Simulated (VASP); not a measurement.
Ra3Ge: results and run times by method

The system is a crystal of composition Ra3Ge. A run at the HSE06 level (4 atoms, 4×4×4 k mesh) finished in 1.9 h in VASP, with 1 MPI rank on an Intel Xeon.

Cell: 4 atoms, space group Pm-3m, edges of 5.694 Å, angles of 90°, 46.15 Å³ per atom. Single points, run with VASP 6.6.1. Settings: no spin polarisation.

Method  Basis                      k mesh  Gap (eV)  Pressure (GPa)  Wall time  Hardware
PBE     PAW (Ge_d, Ra_sv), 500 eV  6×6×6   none      0.0             1.7 min    1 MPI rank, AMD EPYC (Zen 3)
r²SCAN  PAW (Ge_d, Ra_sv), 550 eV  6×6×6   none      −0.4            6.7 min    1 MPI rank, Intel Xeon
HSE06   PAW (Ge_d, Ra_sv), 410 eV  4×4×4   none      −0.3            1.9 h      1 MPI rank, Intel Xeon

No ratio to PBE is drawn for r²SCAN or HSE06, since the runs differ in hardware and settings. The times of r²SCAN and HSE06 include a first step with PBE, which took 1.8 min and 24 s.

Each step of the HSE06 run was launched with:
    mpirun -np 1 vasp_std > vasp.out

Times are wall-clock times, each measured once on a shared host, where other jobs can slow it. Results belong to these settings; their convergence is not shown here.
